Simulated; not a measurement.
# Timings for C3H2BrCl3: r²SCAN, CCSD(T) and more

C3H2BrCl3 (SMILES ClC=CC(Cl)(Cl)Br) has 9 atoms, and is taken here as neutral and with spin multiplicity 1. A run at the CCSD(T)/def2-SVP level (138 basis functions) finished in 26 s, on 4 threads of an Arm Neoverse V1. Every run below took under a minute.

Neighbour distances: C–Br 1.99 Å, C–Cl 1.72 to 1.80 Å, C–C 1.35 to 1.50 Å, C–H 1.10 Å. Single points, run with an electronic-structure code. Each one ran with 4 threads of an Arm Neoverse V1.

| Method | Basis | Energy (hartree) | Correlation energy (hartree) | Wall time | Notes |
| --- | --- | --- | --- | --- | --- |
| MP2 | def2-TZVPP (295 functions) | −4067.03387 | −1.33779 | 11 s | 27 frozen orbitals |
| CCSD(T) | def2-SVP (138 functions) | −4065.89977 | −1.12631 | 26 s | 27 frozen orbitals |

No cost ratio is given, since the runs differ in settings.

Another geometry was used too. Neighbour distances: C–Br 1.96 Å, C–Cl 1.70 to 1.79 Å, C–C 1.33 to 1.49 Å, C–H 1.08 Å. Single point, computed with an electronic-structure code. Settings: def2-SVP (138 functions); no search from other starts. r²SCAN-D4 took 2.3 s on 4 threads of an Arm Neoverse V1. Result: energy −4069.24349 hartree.

The CCSD(T)/def2-SVP run was launched with `dft run input.yaml --threads 4 --pin off --max-ram 7830MiB --events-out events.jsonl --progress --plain --runs-dir runs`.

Each time is the wall time of a single run on a host shared with other jobs, which makes it rough. The times of the program are those of a development build of December 2026. Unless noted, its times include a search for a lower state from other starts. The results hold for the settings shown, and need not be converged.
